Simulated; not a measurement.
# GeH3Se3F at 2 levels of theory: results, times and hardware

GeH3Se3F (SMILES F[Se][Se][GeH2][SeH]) has 8 atoms, and is taken here as neutral and with spin multiplicity 1. A run at the r²SCAN-D4/def2-SVP level (157 basis functions) needed 4.8 s, on 2 threads of an Arm Neoverse V1. Every run below took under ten seconds.

Neighbour distances include: Se–Se 2.25 Å, Ge–Se 2.33 to 2.42 Å, Se–F 1.88 Å, Se–H 1.44 Å. Single points, run with an electronic-structure code. Each one ran with 2 threads of an Arm Neoverse V1.

| Method | Basis | Energy (hartree) | HOMO–LUMO gap (eV) | Wall time | Notes |
| --- | --- | --- | --- | --- | --- |
| r²SCAN-D4 | def2-SVP (157 functions) | −9382.07274 | 2.83 | 4.8 s | no search from other starts |
| HF | STO-3G (80 functions) | −9272.26064 | – | 1.1 s |  |

No ratio is drawn from the two times, since the runs differ in settings.

The r²SCAN-D4/def2-SVP run was launched with `dft run input.yaml --threads 2 --pin off --max-ram 6090MiB --events-out events.jsonl --progress --plain --runs-dir runs`.

Each time is the wall time of a single run on a shared host, where other jobs can slow it. The program was a development build of December 2026, and later builds may differ in speed. Unless noted, its times include a search for a lower state from other starts. Results belong to these settings; their convergence is not shown here.
